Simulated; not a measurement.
# What LDA and CCSD(T) cost for CH6O2SiSn

CH6O2SiSn (SMILES O=C[SiH2][SnH2][OH]) has 11 atoms, and is taken here as neutral and with spin multiplicity 1. A run at the CCSD(T)/def2-TZVPP level (269 basis functions) finished in 4.6 min, on 4 threads of an Arm Neoverse V2. Every run below took under five minutes.

Neighbour distances include: Sn–Si 2.57 Å, Sn–O 1.97 Å, Si–C 1.94 Å, C–O 1.21 Å. Single points, computed with an electronic-structure code. Each run used 4 threads of an Arm Neoverse V2.

| Method | Basis | Energy (hartree) | Correlation energy (hartree) | HOMO–LUMO gap (eV) | Dipole (D) | Wall time | Notes |
| --- | --- | --- | --- | --- | --- | --- | --- |
| LDA | def2-TZVPP (269 functions) | −693.06485 | – | 2.71 | – | 1.4 s | core potential |
| BLYP-D4 | def2-TZVPP (269 functions) | −695.95007 | – | 2.89 | – | 2.1 s | core potential |
| B97M-V | def2-TZVPP (269 functions) | −695.91252 | – | 3.50 | – | 9.5 s | core potential |
| r²SCAN-D4 | def2-TZVPP (269 functions) | −695.98621 | – | 3.29 | 3.48 | 4.5 s | core potential; also forces |
| HSE06-D4 | def2-TZVPP (269 functions) | −695.68983 | – | 4.60 | – | 3.2 s | core potential |
| PBE0-D4 | def2-TZVPP (269 functions) | −695.70779 | – | 5.39 | – | 3.1 s | core potential |
| r²SCAN0-D4 | def2-TZVPP (269 functions) | −695.92246 | – | 5.67 | – | 4.8 s | core potential |
| B2PLYP | def2-TZVPP (269 functions) | −695.56378 | – | – | – | 6.0 s | 12 frozen orbitals; core potential |
| MP2 | x2c-TZVPPall (279 functions) | −6655.81552 | −1.10185 | – | – | 4.4 s | 26 frozen orbitals; no search from other starts |
| RPA@PBE | def2-TZVPP (269 functions) | −695.06659 | −1.70299 | – | – | 9.0 s | 12 frozen orbitals; core potential |
| CCSD(T) | def2-TZVPP (269 functions) | −694.59776 | −1.15407 | – | – | 4.6 min | 12 frozen orbitals; core potential |

With matching settings and hardware, B2PLYP/def2-TZVPP took about 4.5 times as long as LDA/def2-TZVPP, RPA@PBE/def2-TZVPP about 6.7 times and CCSD(T)/def2-TZVPP about 210 times. No ratio to LDA/def2-TZVPP is drawn for r²SCAN-D4/def2-TZVPP or MP2/x2c-TZVPPall, since the runs differ in settings.

The CCSD(T)/def2-TZVPP run was launched with `dft run in.yaml --threads 4 --pin off --events-out ev --progress --plain --max-ram 10444MiB`.

Each time is the wall time of a single run on a host shared with other jobs, which makes it rough. The program was a development build of December 2026, and later builds may differ in speed. Unless noted, its times include a search for a lower state from other starts. The results hold for the settings shown, and need not be converged.
